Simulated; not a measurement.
# The cost of calculations on CH4NaOSb

CH4NaOSb has 8 atoms, and is taken here as neutral and with spin multiplicity 1. A run at the r²SCAN-D4/def2-SVP level (89 basis functions) finished in 7.2 s, on 1 thread of an AMD EPYC (Zen 3). Every run below took under ten seconds.

Neighbour distances include: Na–Sb 3.11 Å, Sb–O 1.83 Å, C–Sb 2.17 Å, Na–O 1.86 Å. Single points, run with an electronic-structure code. Each one ran with 1 thread of an AMD EPYC (Zen 3).

| Method | Basis | Energy (hartree) | Wall time | Notes |
| --- | --- | --- | --- | --- |
| r²SCAN-D4 | def2-SVP (89 functions) | −518.12235 | 7.2 s | no search from other starts; core potential |
| HF | STO-3G (50 functions) | −6524.75751 | 2.0 s |  |

No cost ratio is given, since the runs differ in settings.

The r²SCAN-D4/def2-SVP run was launched with `dft run input.yaml --threads 1 --pin off --max-ram 2610MiB --events-out events.jsonl --progress --plain --runs-dir runs`.

Times are wall-clock times, each measured once on a shared host, where other jobs can slow it. The program was a development build of December 2026, and later builds may differ in speed. Unless noted, its times include a search for a lower state from other starts. Results belong to these settings; their convergence is not shown here.
